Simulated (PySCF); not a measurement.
# C5H12GeOS: results and run times by method

C5H12GeOS (SMILES [GeH3][O]C1CCCCS1) has 20 atoms, and is taken here as neutral and with spin multiplicity 1. An NMR calculation at the PBE0/pcSseg-1 level (227 basis functions) took 99 s in PySCF, on 1 thread of an Arm Neoverse N1. Every run below took under five minutes.

Neighbour distances include: Ge–O 1.80 Å, C–S 1.82 to 1.85 Å, C–O 1.38 Å, C–C 1.52 to 1.53 Å. NMR calculations, computed with PySCF 2.14.0 (with in-house routines). Settings: pcSseg-1 (227 functions); density fitting. Hardware for each run: 1 thread of an Arm Neoverse N1.
- KT2: 1.9 min; mean C shielding 137.0 ppm, mean H shielding 28.22 ppm, HOMO–LUMO gap 4.32 eV
- PBE0 (continuum solvent, chloroform): 99 s; mean C shielding 140.8 ppm, mean H shielding 28.39 ppm, HOMO–LUMO gap 6.66 eV

No cost ratio is given, since the runs differ in settings.

Times are wall-clock times, each measured once on a shared host, where other jobs can slow it. Results belong to these settings; their convergence is not shown here.
